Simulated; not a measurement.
How long does RPA@PBE take for Mo2O5?

Mo2O5 has 7 atoms, and is taken here with a charge of −1 and with spin multiplicity 2. A run at the RPA@PBE/def2-TZVPD level (280 basis functions) finished in 12 s, on 4 threads of an Intel Xeon 6975P-C (Granite Rapids), building on an earlier run.

Neighbour distances: Mo–Mo 2.89 Å, Mo–O 1.73 to 1.91 Å. Single points, run with an electronic-structure code. Settings: def2-TZVPD (280 functions); unrestricted; no search from other starts; core potential; started from an earlier run. Hardware for each run: 4 threads of an Intel Xeon 6975P-C (Granite Rapids).

Method     Energy (hartree)  Correlation energy (hartree)  Wall time  Notes
LDA        −510.22376        –                             2.4 s
PBE-D4     −512.78507        –                             4.5 s
r²SCAN-D4  −512.96909        –                             8.5 s
B3LYP-D4   −513.09867        –                             11 s       also forces
PBE0-D4    −512.60879        –                             9.0 s
MP2        −511.83869        −2.13788                      14 s       5 frozen orbitals
RPA@PBE    −512.62742        −3.10228                      12 s       5 frozen orbitals

No ratio to PBE-D4 is drawn for the higher levels, because of different settings or a start from an earlier run. ⟨S²⟩ of the unrestricted determinant reaches 2.02, against 0.75 for a pure spin state.

The RPA@PBE run was launched with:
    dft run in.yaml --threads 4 --pin off --events-out ev --progress --plain --max-ram 4787MiB

Times are wall-clock times, each measured once on a shared host, where other jobs can slow it. The program was a development build of December 2026, and later builds may differ in speed. Results belong to these settings; their convergence is not shown here.
